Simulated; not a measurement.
# How long does r²SCAN take for C2H6ClFSn?

C2H6ClFSn (SMILES [CH3][SnH]([Cl])[CH2]F) has 11 atoms, and is taken here as neutral and with spin multiplicity 1. A run at the r²SCAN-D4/def2-SVP level (116 basis functions) needed 1.8 s, on 2 threads of an Intel Xeon Platinum 8375C (Ice Lake). Every run below took under ten seconds.

Neighbour distances include: Sn–Cl 2.31 Å, Sn–C 2.19 to 2.25 Å, C–F 1.36 Å, Sn–H 1.73 Å. Single points, run with an electronic-structure code. Each run used 2 threads of an Intel Xeon Platinum 8375C (Ice Lake).

| Method | Basis | Energy (hartree) | HOMO–LUMO gap (eV) | Wall time | Notes |
| --- | --- | --- | --- | --- | --- |
| r²SCAN-D4 | def2-SVP (116 functions) | −853.85055 | 5.82 | 1.8 s | no search from other starts; core potential |
| HF | STO-3G (57 functions) | −6594.31287 | – | 0.58 s |  |

No ratio is drawn from the two times, since the runs differ in settings.

The r²SCAN-D4/def2-SVP run was launched with `dft run input.yaml --threads 2 --pin off --max-ram 4350MiB --events-out events.jsonl --progress --plain --runs-dir runs`.

Times are wall-clock times, each measured once on a shared host, where other jobs can slow it. The times of the program are those of a development build of December 2026. Unless noted, its times include a search for a lower state from other starts. The results hold for the settings shown, and need not be converged.
